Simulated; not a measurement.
# The cost of calculations on C4H9FO2

C4H9FO2 (SMILES CC(O)COCF) has 16 atoms, and is taken here as neutral and with spin multiplicity 1. A run at the CCSD(T)/def2-SVP level (143 basis functions) took 39 s, on 4 threads of an Arm Neoverse V1. Every run below took under a minute.

Neighbour distances include: C–F 1.39 Å, C–O 1.35 to 1.42 Å, C–C 1.52 to 1.53 Å, O–H 0.97 Å. Single points, run with an electronic-structure code. Each run used 4 threads of an Arm Neoverse V1.

| Method | Basis | Energy (hartree) | Correlation energy (hartree) | Wall time | Notes |
| --- | --- | --- | --- | --- | --- |
| MP2 | def2-TZVPP (343 functions) | −407.44728 | −1.41677 | 14 s | 7 frozen orbitals |
| CCSD(T) | def2-SVP (143 functions) | −406.76135 | −1.21043 | 39 s | 7 frozen orbitals |

No cost ratio is given, since the runs differ in settings.

Another geometry was used too. Neighbour distances include: C–F 1.38 Å, C–O 1.36 to 1.43 Å, C–C 1.53 to 1.54 Å, O–H 0.97 Å. Single point, run with an electronic-structure code. Settings: def2-SVP (143 functions); no search from other starts. r²SCAN-D4 took 2.4 s on 4 threads of an Arm Neoverse V1. Result: energy −407.59455 hartree.

The CCSD(T)/def2-SVP run was launched with `dft run input.yaml --threads 4 --pin off --max-ram 7830MiB --events-out events.jsonl --progress --plain --runs-dir runs`.

Times are wall-clock times, each measured once on a shared host, where other jobs can slow it. The times of the program are those of a development build of December 2026. Unless noted, its times include a search for a lower state from other starts. Results belong to these settings; their convergence is not shown here.
